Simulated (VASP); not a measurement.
The cost of calculations on PaSb

The system is a crystal of composition PaSb. A run at the r²SCAN level (2 atoms, 10×10×10 k mesh) finished in 20 min in VASP, with 1 MPI rank on an AMD EPYC (Zen 5).

Cell: 2 atoms, space group F-43m, edges of 4.960 Å, angles of 60°, 43.15 Å³ per atom. Single points with populations, computed with VASP 6.6.1. Settings: a 10×10×10 k mesh; spin-polarised.

Method  Basis                 Gap (eV)  Pressure (GPa)  Net moment (μB)  Wall time  Hardware                      Notes
LDA     PAW (Pa, Sb), 500 eV  none      −2.9            1.98             88 s       1 MPI rank, Intel Xeon
PBEsol  PAW (Pa, Sb), 500 eV  none      −2.0            2.00             1.8 min    1 MPI rank, Intel Xeon
r²SCAN  PAW (Pa, Sb), 800 eV  none      0.3             2.00             20 min     1 MPI rank, AMD EPYC (Zen 5)  also fields on a grid

No ratio to LDA is drawn for r²SCAN, since the runs differ in hardware and settings. The time of r²SCAN includes a first step with PBE, which took 5.3 min.

Each step of the r²SCAN run was launched with:
    mpirun -np 1 vasp_std > vasp.out

Times are wall-clock times, each measured once on a host shared with other jobs, which makes it rough. Results belong to these settings; their convergence is not shown here.
